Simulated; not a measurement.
# How long does HSE06 take for AuSi127?

The system is a supercell of composition AuSi127. A run at the HSE06 level (128 atoms, 1×1×1 shifted k mesh) finished in 3.3 min, on one NVIDIA GB300 GPU and 8 threads of an Arm Neoverse V2. Every run below took under five minutes.

Cell: 128 atoms, edges of 15.366 Å, angles of 60°, 20.04 Å³ per atom. Single point with forces, populations and analysis of states, run with an electronic-structure code. Settings: plane waves to 420 eV with PAW; a 1×1×1 shifted k mesh; spin-polarised; symmetry off. HSE06 took 3.3 min on one NVIDIA GB300 GPU and 8 threads of an Arm Neoverse V2. Result: largest force 0.248 eV/Å.

At one k point in this cell, the results of HSE06 may be off.

Starting cell: 128 atoms, edges of 15.366 Å, angles of 60°, 20.04 Å³ per atom. Its atoms' positions may differ from those above. Relaxation of the atoms, computed with an electronic-structure code. Further output: populations. Settings: plane waves to 420 eV with PAW; a 1×1×1 shifted k mesh; spin-polarised; symmetry off. PBEsol took 31 s on one NVIDIA GB300 GPU and 8 threads of an Arm Neoverse V2. Result: gap 0.16 eV, net moment 1.00 μB.

The HSE06 run was launched with `dft run in.yaml --threads 8 --pin off --max-ram 118750MiB --runs-dir r --events-out ev --progress --plain --backend cuda --devices 0,`.

Times are wall-clock times, each measured once on a shared host, where other jobs can slow it. Other jobs may have used the GPU too. The program was a development build of December 2026, and later builds may differ in speed. With spin, its times can include a search for a lower state. Gaps lie between the cell's highest filled and lowest empty level on the k mesh. Results belong to these settings; their convergence is not shown here.
